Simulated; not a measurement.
# What HF and r²SCAN cost for CH4CaFN

CH4CaFN has 8 atoms, and is taken here as neutral and with spin multiplicity 1. A run at the r²SCAN-D4/def2-SVP level (86 basis functions) finished in 1.8 s, on 2 threads of an Arm Neoverse V1. Every run below took under ten seconds.

Neighbour distances include: Ca–F 1.89 Å, Ca–N 2.29 Å, Ca–C 2.61 Å, C–N 1.14 Å. No bond of normal length joins CH2CaFN, H and H, which come within 0.82 Å. Single points, run with an electronic-structure code. Hardware for each run: 2 threads of an Arm Neoverse V1.

| Method | Basis | Energy (hartree) | Wall time | Notes |
| --- | --- | --- | --- | --- |
| r²SCAN-D4 | def2-SVP (86 functions) | −872.28359 | 1.8 s | no search from other starts |
| HF | STO-3G (32 functions) | −861.19137 | 0.16 s |  |

No cost ratio is given, since the runs differ in settings.

The r²SCAN-D4/def2-SVP run was launched with `dft run input.yaml --threads 2 --pin off --max-ram 4350MiB --events-out events.jsonl --progress --plain --runs-dir runs`.

Each time is the wall time of a single run on a shared host, where other jobs can slow it. The program was a development build of December 2026, and later builds may differ in speed. Unless noted, its times include a search for a lower state from other starts. The results hold for the settings shown, and need not be converged.
